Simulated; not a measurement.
BSiSe: results and run times by method

BSiSe (SMILES B#[Si][Se]) has 3 atoms, and is taken here as neutral and with spin multiplicity 2. A run at the r²SCAN-D4/def2-SVP level (64 basis functions) needed 4.2 s, on 1 thread of an Arm Neoverse V1.

Neighbour distances: Si–Se 2.13 Å, B–Si 1.84 Å. Single points, computed with an electronic-structure code. Settings: unrestricted. Hardware for each run: 1 thread of an Arm Neoverse V1.

Method     Basis                    Energy (hartree)  Wall time  Notes
r²SCAN-D4  def2-SVP (64 functions)  −2715.29023       4.2 s      no search from other starts
HF         STO-3G (32 functions)    −2683.31750       4.2 s

No cost ratio is given, since the runs differ in settings. ⟨S²⟩ of the unrestricted determinant reaches 2.05, against 0.75 for a pure spin state.

The r²SCAN-D4/def2-SVP run was launched with:
    dft run input.yaml --threads 1 --pin off --max-ram 2610MiB --events-out events.jsonl --progress --plain --runs-dir runs

Each time is the wall time of a single run on a shared host, where other jobs can slow it. The program was a development build of December 2026, and later builds may differ in speed. Unless noted, its times include a search for a lower state from other starts. The results hold for the settings shown, and need not be converged.
